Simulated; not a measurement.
# What PBE and CCSD(T) cost for CH4BS

CH4BS (SMILES CB[S-]) has 7 atoms, and is taken here with a charge of −1 and with spin multiplicity 1. A run at the CCSD(T)/def2-TZVPPD level (193 basis functions) took 34 s, on 2 threads of an Arm Neoverse V1. Every run below took under a minute.

Neighbour distances: B–S 1.74 Å, B–C 1.60 Å, C–H 1.09 to 1.10 Å, B–H 1.23 Å. Single points, computed with an electronic-structure code. Settings: def2-TZVPPD (193 functions). Each run used 2 threads of an Arm Neoverse V1.

| Method | Energy (hartree) | Correlation energy (hartree) | HOMO–LUMO gap (eV) | Wall time | Notes |
| --- | --- | --- | --- | --- | --- |
| PBE-D4 | −463.39525 | – | – | 2.0 s |  |
| r²SCAN-D4 | −463.59384 | – | – | 3.6 s |  |
| B3LYP-D4 | −463.70239 | – | – | 3.0 s |  |
| PBE0-D4 | −463.44047 | – | 3.89 | 2.6 s |  |
| ωB97M-V | −463.60069 | – | – | 8.5 s |  |
| CCSD(T) | −463.03246 | −0.53375 | – | 34 s | 7 frozen orbitals |

With matching settings and hardware, r²SCAN-D4 took about 1.7 times as long as PBE-D4, ωB97M-V about 4.2 times and CCSD(T) about 17 times.

The CCSD(T) run was launched with `dft run in.yaml --threads 2 --pin off --events-out ev --progress --plain --max-ram 4352MiB`.

Times are wall-clock times, each measured once on a shared host, where other jobs can slow it. The program was a development build of December 2026, and later builds may differ in speed. Unless noted, its times include a search for a lower state from other starts. Results belong to these settings; their convergence is not shown here.
